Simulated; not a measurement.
# What r²SCAN and CCSD(T) cost for SnGeH6O2

SnGeH6O2 (SMILES [OH][GeH2][SnH-][OH2+]) has 10 atoms, and is taken here as neutral and with spin multiplicity 1. A run at the CCSD(T)/def2-SVP level (116 basis functions) needed 25 s, on 2 threads of an Arm Neoverse V1. Every run below took under a minute.

Neighbour distances include: Sn–Ge 2.74 Å, Sn–O 2.33 Å, Ge–O 1.87 Å, Sn–H 1.79 Å. Single points, run with an electronic-structure code. Settings: core potential. Each run used 2 threads of an Arm Neoverse V1.
- MP2 (def2-TZVPP, 244 functions; 15 frozen orbitals): 8.7 s; energy −2443.12103 hartree, correlation energy −1.08924 hartree
- CCSD(T) (def2-SVP, 116 functions; 15 frozen orbitals): 25 s; energy −2442.35206 hartree, correlation energy −0.78422 hartree

No ratio is drawn from the two times, since the runs differ in settings.

Another geometry was used too. Neighbour distances include: Sn–Ge 2.69 Å, Sn–O 2.43 Å, Ge–O 1.86 Å, Sn–H 1.78 Å. Single point, run with an electronic-structure code. Settings: def2-SVP (116 functions); no search from other starts; core potential. r²SCAN-D4 took 2.6 s on 2 threads of an Arm Neoverse V1. Result: energy −2444.99991 hartree.

The CCSD(T)/def2-SVP run was launched with `dft run input.yaml --threads 2 --pin off --max-ram 4350MiB --events-out events.jsonl --progress --plain --runs-dir runs`.

Times are wall-clock times, each measured once on a shared host, where other jobs can slow it. The program was a development build of December 2026, and later builds may differ in speed. Unless noted, its times include a search for a lower state from other starts. Results belong to these settings; their convergence is not shown here.
